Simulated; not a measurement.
# The cost of calculations on K2TcCl6

The system is a crystal of composition K2TcCl6. A run at the r²SCAN level (9 atoms, 6×6×6 k mesh) took 2.9 min, on 2 threads of an Arm Neoverse N1. Every run below took under five minutes.

Cell: 9 atoms, space group Fm-3m, edges of 6.948 Å, angles of 60°, 26.35 Å³ per atom. Single points with forces, stress and populations, computed with an electronic-structure code. Settings: plane waves to 600 eV with PAW; spin-polarised.

| Method | k mesh | Gap (eV) | Pressure (GPa) | Largest force (eV/Å) | Net moment (μB) | Wall time | Hardware | Notes |
| --- | --- | --- | --- | --- | --- | --- | --- | --- |
| PBE+U | 4×4×4 | 2.60 | 1.9 | 0.252 | 3.00 | 12 s | 4 threads, Arm Neoverse V1 | U = 4 eV on Tc |
| r²SCAN | 6×6×6 | 1.91 | 0.1 | 0.003 | 3.00 | 2.9 min | 2 threads, Arm Neoverse N1 | also Bader charges and fields on a grid |

No ratio is drawn from the two times, since the runs differ in hardware and settings.

The r²SCAN run was launched with `dft run input.yaml --threads 2 --pin off --max-ram 4096MiB --backend cpu --events-out ev --progress --plain --runs-dir out`.

Each time is the wall time of a single run on a host shared with other jobs, which makes it rough. The times of the program are those of a development build of December 2026. With spin, its times can include a search for a lower state. Gaps are read on the k mesh, which can miss the band edges. Results belong to these settings; their convergence is not shown here.
